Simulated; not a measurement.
# Timings for NaHf32O64: PBE, HSE06 and more

The system is a supercell of composition NaHf32O64 with a charge of +1 per cell. A run at the HSE06 level (97 atoms, 1×1×1 shifted k mesh) took 52 s, on one NVIDIA GB200 GPU and 8 threads of an Arm Neoverse V2.

Cell: 97 atoms, edges of 10.192, 10.353 and 10.541 Å, angles of 90°, 99.6° and 90°, 11.31 Å³ per atom. Single points with forces, populations and analysis of states, computed with an electronic-structure code. Settings: a 1×1×1 shifted k mesh; no spin polarisation; symmetry off.
- PBE (plane waves to 420 eV with PAW): 9.2 s on one NVIDIA H100 GPU and 4 threads of an AMD EPYC 7R13 (Zen 3); gap 4.37 eV, largest force 0.113 eV/Å
- r²SCAN (plane waves to 500 eV with PAW): 11 s on one NVIDIA H100 GPU and 4 threads of an AMD EPYC 7R13 (Zen 3); gap 4.86 eV, largest force 0.124 eV/Å
- HSE06 (plane waves to 420 eV with PAW): 52 s on one NVIDIA GB200 GPU and 8 threads of an Arm Neoverse V2; gap 5.98 eV, largest force 0.192 eV/Å
- PBE0 (plane waves to 420 eV with PAW): 1.8 min on one NVIDIA H100 GPU and 4 threads of an AMD EPYC 7R13 (Zen 3); gap 6.75 eV, largest force 0.195 eV/Å

No ratio to PBE is drawn for r²SCAN, HSE06 or PBE0, because of different hardware or settings or a GPU on a shared host. The gap is 1.61 eV wider with HSE06 than with PBE.

The HSE06 run was launched with `dft run in.yaml --threads 8 --pin off --max-ram 118750MiB --runs-dir r --events-out ev --progress --plain --backend cuda --devices 0, --max-vram 170GiB`.

Each time is the wall time of a single run on a host shared with other jobs, which makes it rough. Other jobs may have used the GPU too. The times of the program are those of a development build of December 2026. Gaps lie between the cell's highest filled and lowest empty level on the k mesh. Results belong to these settings; their convergence is not shown here.
